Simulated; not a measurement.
# Ga2H2: results and run times by method

Ga2H2 has 4 atoms, and is taken here with a charge of +1 and with spin multiplicity 4, which need not be its ground state. A run at the CCSD(T)/def2-TZVPP level (124 basis functions) finished in 27 s, on 4 threads of an Arm Neoverse V1, building on an earlier run. Every run below took under a minute.

Neighbour distances: Ga–H 1.65 Å. No bond of normal length joins GaH and GaH, which come within 3.09 Å. Single points, computed with an electronic-structure code. Settings: unrestricted; started from an earlier run. Each run used 4 threads of an Arm Neoverse V1.

| Method | Basis | Energy (hartree) | Correlation energy (hartree) | Wall time | Notes |
| --- | --- | --- | --- | --- | --- |
| BLYP-D4 | def2-TZVP (108 functions) | −3850.66119 | – | 1.1 s | no search from other starts |
| PBE-D4 | def2-TZVP (108 functions) | −3849.92423 | – | 1.1 s | no search from other starts |
| r²SCAN-D4 | def2-TZVP (108 functions) | −3850.48297 | – | 3.0 s | no search from other starts |
| HF | def2-TZVP (108 functions) | −3847.31986 | – | 0.80 s | no search from other starts |
| HSE06-D4 | def2-TZVP (108 functions) | −3849.99957 | – | 1.8 s | no search from other starts |
| PBE0-D4 | def2-TZVP (108 functions) | −3850.00015 | – | 2.6 s |  |
| r²SCANh-D4 | def2-TZVP (108 functions) | −3850.46168 | – | 3.1 s | no search from other starts |
| MP2 | def2-TZVP (108 functions) | −3847.68317 | −0.36331 | 0.85 s | 18 frozen orbitals; no search from other starts |
| RPA@PBE | def2-TZVP (108 functions) | −3847.87524 | −0.61213 | 1.4 s | 18 frozen orbitals; no search from other starts |
| CCSD(T) | def2-TZVPP (124 functions) | −3847.71395 | −0.39376 | 27 s | 18 frozen orbitals; no search from other starts |

No ratio to PBE-D4/def2-TZVP is drawn for the higher levels, because of different settings or a start from an earlier run.

The CCSD(T)/def2-TZVPP run was launched with `dft run in.yaml --threads 4 --pin off --events-out ev --progress --plain --max-ram 3916MiB`.

Each time is the wall time of a single run on a shared host, where other jobs can slow it. The times of the program are those of a development build of December 2026. Unless noted, its times include a search for a lower state from other starts. Results belong to these settings; their convergence is not shown here.
